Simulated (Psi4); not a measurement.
# C2H2NO: results and run times by method

C2H2NO (SMILES C=N[C]=O) has 6 atoms, and is taken here as neutral and with spin multiplicity 2. A run at the MP2/cc-pVTZ level (148 basis functions) needed 5.4 s in Psi4, on 1 thread of an Intel Xeon Platinum 8223CL (Skylake/Cascade Lake). Every run below took under a minute.

Neighbour distances: C–O 1.17 Å, C–N 1.20 to 1.32 Å, C–H 1.07 to 1.08 Å. Single points, run with Psi4 1.11. Settings: unrestricted.
- BP86 (pcseg-2, 148 functions; also forces): 45 s on 1 thread of an Intel Xeon Platinum 8581C (Emerald Rapids); energy −207.42294 hartree, dipole 2.02 D
- HF (def2-SVP, 66 functions; also forces): 1.9 s on 1 thread of an Intel Xeon Platinum 8581C (Emerald Rapids); energy −206.00684 hartree, dipole 2.70 D
- PBE0 (def2-SVP, 66 functions; also forces): 12 s on 1 thread of an Intel Xeon Platinum 8581C (Emerald Rapids); energy −206.94625 hartree, dipole 2.10 D
- MP2 (6-311+G**, 100 functions; 4 frozen orbitals): 6.0 s on 1 thread of an Intel Xeon Platinum 8581C (Emerald Rapids); energy −206.83299 hartree, correlation energy −0.61292 hartree
- MP2 (cc-pVTZ, 148 functions; 4 frozen orbitals; density fitting; density fitting for correlation): 5.4 s on 1 thread of an Intel Xeon Platinum 8223CL (Skylake/Cascade Lake); energy −206.95216 hartree, correlation energy −0.71150 hartree

No ratio to BP86/pcseg-2 is drawn for PBE0/def2-SVP, MP2/6-311+G** or MP2/cc-pVTZ, since the runs differ in hardware or settings.

The MP2/cc-pVTZ run was launched with `python calc.py`.

Each time is the wall time of a single run on a shared host, where other jobs can slow it. The results hold for the settings shown, and need not be converged.
